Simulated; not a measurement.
# The cost of calculations on CH5GeLiO

CH5GeLiO (SMILES [Li][O][GeH2][CH3]) has 9 atoms, and is taken here as neutral and with spin multiplicity 1. A run at the CCSD(T)/def2-TZVP level (154 basis functions) needed 44 s, on 2 threads of an Arm Neoverse V1.

Neighbour distances include: Ge–O 1.73 Å, Ge–C 1.96 Å, Li–O 1.60 Å, Ge–H 1.56 Å. Single points, computed with an electronic-structure code. Each run used 2 threads of an Arm Neoverse V1.

| Method | Basis | Energy (hartree) | Correlation energy (hartree) | HOMO–LUMO gap (eV) | Dipole (D) | Wall time | Notes |
| --- | --- | --- | --- | --- | --- | --- | --- |
| PBE0 | def2-TZVPD (193 functions) | −2200.55643 | – | 5.36 | 6.16 | 5.7 s | also forces |
| CCSD(T) | def2-TZVP (154 functions) | −2199.32743 | −0.76239 | – | – | 44 s | 11 frozen orbitals |

No ratio is drawn from the two times, since the runs differ in settings.

Another geometry was used too. Neighbour distances include: Ge–O 1.70 Å, Ge–C 1.97 Å, Li–O 1.58 Å, Ge–H 1.52 Å. Single point, computed with an electronic-structure code. Settings: def2-SVP (94 functions); no search from other starts. r²SCAN-D4 took 1.7 s on 2 threads of an Arm Neoverse V1. Result: energy −2200.48892 hartree.

The CCSD(T)/def2-TZVP run was launched with `dft run input.yaml --threads 2 --pin off --max-ram 4350MiB --events-out events.jsonl --progress --plain --runs-dir runs`.

Times are wall-clock times, each measured once on a shared host, where other jobs can slow it. The program was a development build of December 2026, and later builds may differ in speed. Unless noted, its times include a search for a lower state from other starts. Results belong to these settings; their convergence is not shown here.
